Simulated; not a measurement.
# How long does r²SCAN take for C4H9NO2S?

C4H9NO2S (SMILES NCC1CS(=O)(=O)C1) has 17 atoms, and is taken here as neutral and with spin multiplicity 1. A run at the r²SCAN-D4/def2-SVP level (161 basis functions) finished in 1.4 s, on 4 threads of an Intel Xeon Platinum 8488C (Sapphire Rapids). Every run below took under ten seconds.

Neighbour distances include: S–O 1.43 Å, C–S 1.83 Å, C–N 1.45 Å, C–C 1.53 to 1.54 Å. Single points, run with an electronic-structure code. Hardware for each run: 4 threads of an Intel Xeon Platinum 8488C (Sapphire Rapids).

| Method | Basis | Energy (hartree) | Wall time | Notes |
| --- | --- | --- | --- | --- |
| r²SCAN-D4 | def2-SVP (161 functions) | −760.52271 | 1.4 s | no search from other starts |
| HF | STO-3G (53 functions) | −749.06434 | 0.26 s |  |

No cost ratio is given, since the runs differ in settings.

The r²SCAN-D4/def2-SVP run was launched with `dft run input.yaml --threads 4 --pin off --max-ram 7830MiB --events-out events.jsonl --progress --plain --runs-dir runs`.

Times are wall-clock times, each measured once on a shared host, where other jobs can slow it. The times of the program are those of a development build of December 2026. Unless noted, its times include a search for a lower state from other starts. The results hold for the settings shown, and need not be converged.
